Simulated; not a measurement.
# How long does r²SCAN take for SiPNH5?

SiPNH5 (SMILES NP[SiH2]) has 8 atoms, and is taken here as neutral and with spin multiplicity 2. A run at the r²SCAN-D4/def2-SVP level (75 basis functions) took 6.6 s, on 1 thread of an Intel Xeon at 2.5 GHz (Skylake/Cascade Lake). Every run below took under ten seconds.

Neighbour distances include: Si–P 2.22 Å, P–N 1.72 Å, P–H 1.40 Å, Si–H 1.47 Å. Single points, computed with an electronic-structure code. Settings: unrestricted. Hardware for each run: 1 thread of an Intel Xeon at 2.5 GHz (Skylake/Cascade Lake).
- r²SCAN-D4 (def2-SVP, 75 functions; no search from other starts): 6.6 s; energy −688.21945 hartree
- HF (STO-3G, 28 functions): 1.0 s; energy −679.10821 hartree

No cost ratio is given, since the runs differ in settings.

The r²SCAN-D4/def2-SVP run was launched with `dft run input.yaml --threads 1 --pin off --max-ram 2610MiB --events-out events.jsonl --progress --plain --runs-dir runs`.

Times are wall-clock times, each measured once on a shared host, where other jobs can slow it. The times of the program are those of a development build of December 2026. Unless noted, its times include a search for a lower state from other starts. Results belong to these settings; their convergence is not shown here.
